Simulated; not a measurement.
# GaSiH5SO2 at 12 levels of theory: results, times and hardware

GaSiH5SO2 (SMILES [OH][Ga]([SH])[O][SiH3]) has 10 atoms, and is taken here as neutral and with spin multiplicity 1. A run at the CCSD(T)/def2-TZVPP level (264 basis functions) took 4.7 min, on 4 threads of an Arm Neoverse V1. Every run below took under five minutes.

Neighbour distances include: Ga–S 2.17 Å, Ga–O 1.77 to 1.78 Å, Si–O 1.63 Å, S–H 1.34 Å. Single points, run with an electronic-structure code. Each run used 4 threads of an Arm Neoverse V1.

| Method | Basis | Energy (hartree) | Correlation energy (hartree) | HOMO–LUMO gap (eV) | Dipole (D) | Wall time | Notes |
| --- | --- | --- | --- | --- | --- | --- | --- |
| BLYP-D4 | def2-TZVPP (264 functions) | −2766.28057 | – | 4.59 | – | 2.6 s |  |
| revPBE-D4 | def2-TZVPP (264 functions) | −2765.91665 | – | 4.79 | – | 2.7 s |  |
| B97M-V | def2-TZVPP (264 functions) | −2765.63525 | – | 5.22 | – | 11 s |  |
| r²SCAN-D4 | def2-TZVPP (264 functions) | −2766.09353 | – | 5.33 | 1.04 | 7.0 s | also forces |
| HSE06-D4 | def2-TZVPP (264 functions) | −2765.53326 | – | 6.11 | – | 5.0 s |  |
| PBE0-D4 | def2-TZVPP (264 functions) | −2765.55490 | – | 6.89 | – | 4.5 s |  |
| r²SCANh-D4 | def2-TZVPP (264 functions) | −2766.06979 | – | 6.11 | – | 7.0 s |  |
| PBE-QIDH | def2-TZVPP (264 functions) | −2765.02837 | – | – | – | 8.0 s | 21 frozen orbitals |
| MP2 | def2-QZVPP (493 functions) | −2763.98026 | −1.31332 | – | – | 29 s | 21 frozen orbitals |
| RPA@PBE | def2-TZVPP (264 functions) | −2764.11559 | −1.60656 | – | – | 6.5 s | 21 frozen orbitals |
| CCSD(T) | def2-TZVPP (264 functions) | −2763.67238 | −1.07405 | – | – | 4.7 min | 21 frozen orbitals |

On like hardware and at like settings, PBE-QIDH/def2-TZVPP took about 3.1 times as long as BLYP-D4/def2-TZVPP, RPA@PBE/def2-TZVPP about 2.5 times and CCSD(T)/def2-TZVPP about 110 times. No ratio to BLYP-D4/def2-TZVPP is drawn for r²SCAN-D4/def2-TZVPP or MP2/def2-QZVPP, since the runs differ in settings.

Another geometry was used too. Neighbour distances include: Ga–S 2.18 Å, Ga–O 1.77 Å, Si–O 1.63 Å, S–H 1.34 Å. Single points, run with an electronic-structure code.

| Method | Basis | Energy (hartree) | Correlation energy (hartree) | HOMO–LUMO gap (eV) | Dipole (D) | Wall time | Hardware | Notes |
| --- | --- | --- | --- | --- | --- | --- | --- | --- |
| PBE-D4 | def2-TZVPP (264 functions) | −2765.45416 | – | 4.75 | 0.68 | 4.2 s | 2 threads, AMD EPYC 7R13 (Zen 3) | also forces |
| MP2 | def2-QZVPP (493 functions) | −2763.98107 | −1.31314 | – | – | 4.7 s | 1 × NVIDIA H100 + 2 threads, AMD EPYC 7R13 (Zen 3) | 21 frozen orbitals |
| CCSD(T) | def2-TZVPP (264 functions) | −2763.67317 | −1.07385 | – | – | 3.5 s | 1 × NVIDIA H100 + 2 threads, AMD EPYC 7R13 (Zen 3) | 21 frozen orbitals |

No ratio to PBE-D4/def2-TZVPP is drawn for MP2/def2-QZVPP or CCSD(T)/def2-TZVPP, since the runs differ in hardware and settings.

Neighbour distances at the start include: Ga–S 2.20 Å, Ga–O 1.75 Å, Si–O 1.63 Å, S–H 1.33 Å. Geometry optimisation, computed with an electronic-structure code. Settings: def2-TZVP (214 functions). PBE0-D4 took 34 s on one NVIDIA H100 GPU and 2 threads of an AMD EPYC 7R13 (Zen 3). Result: energy −2765.55300 hartree, dipole 0.65 D.

The CCSD(T)/def2-TZVPP (CPU) run was launched with `dft run in.yaml --threads 4 --pin off --events-out ev --progress --plain --max-ram 10444MiB`.

Each time is the wall time of a single run on a shared host, where other jobs can slow it. Other jobs may have used the GPU too. The program was a development build of December 2026, and later builds may differ in speed. Unless noted, its times include a search for a lower state from other starts. The results hold for the settings shown, and need not be converged.
